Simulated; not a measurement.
# Timings for CH2GeKLiO: HF and r²SCAN

CH2GeKLiO has 7 atoms, and is taken here as neutral and with spin multiplicity 1. A run at the r²SCAN-D4/def2-SVP level (103 basis functions) finished in 2.4 s, on 2 threads of an Arm Neoverse V1. Every run below took under ten seconds.

Neighbour distances include: K–Ge 3.22 Å, Ge–C 1.87 Å, K–C 3.20 Å, K–Li 3.18 Å. Single points, run with an electronic-structure code. Each run used 2 threads of an Arm Neoverse V1.
- r²SCAN-D4 (def2-SVP, 103 functions; no search from other starts): 2.4 s; energy −2798.41988 hartree
- HF (STO-3G, 48 functions): 0.30 s; energy −2764.54819 hartree

No ratio is drawn from the two times, since the runs differ in settings.

The r²SCAN-D4/def2-SVP run was launched with `dft run input.yaml --threads 2 --pin off --max-ram 4350MiB --events-out events.jsonl --progress --plain --runs-dir runs`.

Times are wall-clock times, each measured once on a host shared with other jobs, which makes it rough. The program was a development build of December 2026, and later builds may differ in speed. Unless noted, its times include a search for a lower state from other starts. Results belong to these settings; their convergence is not shown here.
